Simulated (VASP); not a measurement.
# What PBE and r²SCAN cost for CsB3PbF12

The system is a crystal of composition CsB3PbF12. A run at the r²SCAN level (17 atoms, 3×3×3 k mesh) needed 17 min in VASP, with 1 MPI rank on an Intel Xeon 6975P-C (Granite Rapids).

Cell: 17 atoms, space group Cm, edges of 6.892, 6.892 and 6.865 Å, angles of 90.8°, 90.8° and 94.6°, 19.12 Å³ per atom. Single points with forces, stress and field gradients, run with VASP 6.6.1. Settings: plane waves to 520 eV with PAW (B, Cs_sv, F, Pb_d); a 3×3×3 k mesh; no spin polarisation. Hardware for each run: 1 MPI rank on an Intel Xeon 6975P-C (Granite Rapids).

| Method | Gap (eV) | Pressure (GPa) | Largest force (eV/Å) | Wall time |
| --- | --- | --- | --- | --- |
| PBE | 6.38 | 0.0 | 0.066 | 7.0 min |
| r²SCAN | 7.03 | −2.1 | 0.437 | 17 min |

No ratio is drawn from the two times, since the runs differ in settings. The gap is 0.65 eV wider with r²SCAN than with PBE. The time of r²SCAN includes a first step with PBE, which took 3.0 min. A busy host probably lengthened the run of r²SCAN.

Each step of the r²SCAN run was launched with `mpirun -np 1 vasp_std > vasp.out`.

Times are wall-clock times, each measured once on a host shared with other jobs, which makes it rough. Gaps are read on the k mesh, which can miss the band edges. The results hold for the settings shown, and need not be converged.
